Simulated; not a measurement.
BSi2N2H9: results and run times by method

BSi2N2H9 (SMILES B[SiH](N)N[SiH3]) has 14 atoms, and is taken here as neutral and with spin multiplicity 1. A run at the r²SCAN-D4/def2-SVP level (123 basis functions) took 2.6 s, on 2 threads of an Intel Xeon Platinum 8259CL (Cascade Lake). Every run below took under ten seconds.

Neighbour distances include: Si–N 1.72 to 1.77 Å, B–Si 1.95 Å, Si–H 1.47 to 1.48 Å, N–H 1.01 Å. Single points, run with an electronic-structure code. Each run used 2 threads of an Intel Xeon Platinum 8259CL (Cascade Lake).

Method     Basis                     Energy (hartree)  HOMO–LUMO gap (eV)  Wall time  Notes
r²SCAN-D4  def2-SVP (123 functions)  −718.34824        2.78                2.6 s      no search from other starts
HF         STO-3G (42 functions)     −708.32190        –                   0.34 s

No cost ratio is given, since the runs differ in settings.

The r²SCAN-D4/def2-SVP run was launched with:
    dft run input.yaml --threads 2 --pin off --max-ram 5220MiB --events-out events.jsonl --progress --plain --runs-dir runs

Times are wall-clock times, each measured once on a shared host, where other jobs can slow it. The program was a development build of December 2026, and later builds may differ in speed. Unless noted, its times include a search for a lower state from other starts. Results belong to these settings; their convergence is not shown here.
